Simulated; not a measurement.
# How long does r²SCAN take for Ta3N3O?

The system is a supercell of composition Ta3N3O. A relaxation of cell and atoms at the r²SCAN level (7 atoms, 8×8×8 k mesh) needed 19 s, on 4 threads of an Intel Xeon Platinum 8559C (Emerald Rapids). Every run below took under a minute.

Starting cell: 7 atoms, edges of 4.400 Å, angles of 90°, 12.17 Å³ per atom. Relaxations of cell and atoms, computed with an electronic-structure code. Settings: no spin polarisation.

| Method | Basis | k mesh | Relaxed volume (Å³/atom) | Gap (eV) | Wall time | Hardware |
| --- | --- | --- | --- | --- | --- | --- |
| PBE | PAW, 420 eV | 10×10×10 | 11.39 | none | 24 s | 4 threads, Arm Neoverse V1 |
| PBEsol | PAW, 420 eV | 10×10×10 | 11.08 | none | 42 s | 4 threads, Arm Neoverse N1 |
| r²SCAN | PAW, 500 eV | 8×8×8 | 11.20 | none | 19 s | 4 threads, Intel Xeon Platinum 8559C (Emerald Rapids) |

No ratio to PBE is drawn for r²SCAN, since the runs differ in hardware and settings.

The r²SCAN run was launched with `dft run input.yaml --threads 4 --pin off --max-ram 10240MiB --backend cpu --events-out ev --progress --plain --runs-dir out`.

Each time is the wall time of a single run on a host shared with other jobs, which makes it rough. The program was a development build of December 2026, and later builds may differ in speed. The results hold for the settings shown, and need not be converged.
